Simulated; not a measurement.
# What r²SCAN and CCSD(T) cost for C3H10B2O2

C3H10B2O2 (SMILES CCBOBOC) has 17 atoms, and is taken here as neutral and with spin multiplicity 1. A run at the CCSD(T)/def2-SVP level (148 basis functions) finished in 36 s, on 4 threads of an Arm Neoverse V2. Every run below took under a minute.

Neighbour distances include: C–O 1.40 Å, B–O 1.34 to 1.35 Å, C–C 1.52 Å, B–C 1.57 Å. Single points, run with an electronic-structure code. Hardware for each run: 4 threads of an Arm Neoverse V2.

| Method | Basis | Energy (hartree) | Correlation energy (hartree) | Wall time | Notes |
| --- | --- | --- | --- | --- | --- |
| MP2 | def2-TZVPP (357 functions) | −319.97272 | −1.18607 | 7.8 s | 7 frozen orbitals |
| CCSD(T) | def2-SVP (148 functions) | −319.47912 | −1.05572 | 36 s | 7 frozen orbitals |

No cost ratio is given, since the runs differ in settings.

Another geometry was used too. Neighbour distances include: C–O 1.41 Å, B–O 1.31 to 1.35 Å, C–C 1.53 Å, B–C 1.60 Å. Single point, computed with an electronic-structure code. Settings: def2-SVP (148 functions); no search from other starts. r²SCAN-D4 took 1.5 s on 4 threads of an Arm Neoverse V2. Result: energy −320.18145 hartree.

The CCSD(T)/def2-SVP run was launched with `dft run input.yaml --threads 4 --pin off --max-ram 7830MiB --events-out events.jsonl --progress --plain --runs-dir runs`.

Times are wall-clock times, each measured once on a shared host, where other jobs can slow it. The program was a development build of December 2026, and later builds may differ in speed. Unless noted, its times include a search for a lower state from other starts. The results hold for the settings shown, and need not be converged.
